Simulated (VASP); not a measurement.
# Timings for Zn7O: PBE and r²SCAN

The system is a crystal of composition Zn7O. A run at the r²SCAN level (8 atoms, 12×12×4 k mesh) took 28 min in VASP, with 1 MPI rank on an Intel Xeon (Emerald Rapids).

Cell: 8 atoms, space group P-62m, edges of 4.554, 4.554 and 7.491 Å, angles of 90°, 90° and 120°, 16.82 Å³ per atom. Single points with forces and stress, run with VASP 6.6.1. Settings: a 12×12×4 k mesh; no spin polarisation.
- PBE (plane waves to 520 eV with PAW (O, Zn); also fields on a grid): 7.7 min with 1 MPI rank on a virtual AMD Turin; no gap, pressure 0.4 GPa, largest force 0.015 eV/Å
- r²SCAN (plane waves to 660 eV with PAW (O, Zn)): 28 min with 1 MPI rank on an Intel Xeon (Emerald Rapids); no gap, pressure −3.4 GPa, largest force 0.141 eV/Å

No ratio is drawn from the two times, since the runs differ in hardware and settings. The time of r²SCAN includes a first step with PBE, which took 8.5 min. A busy host probably lengthened the run of PBE.

Each step of the r²SCAN run was launched with `mpirun -np 1 vasp_std > vasp.out`.

Each time is the wall time of a single run on a shared host, where other jobs can slow it. The results hold for the settings shown, and need not be converged.
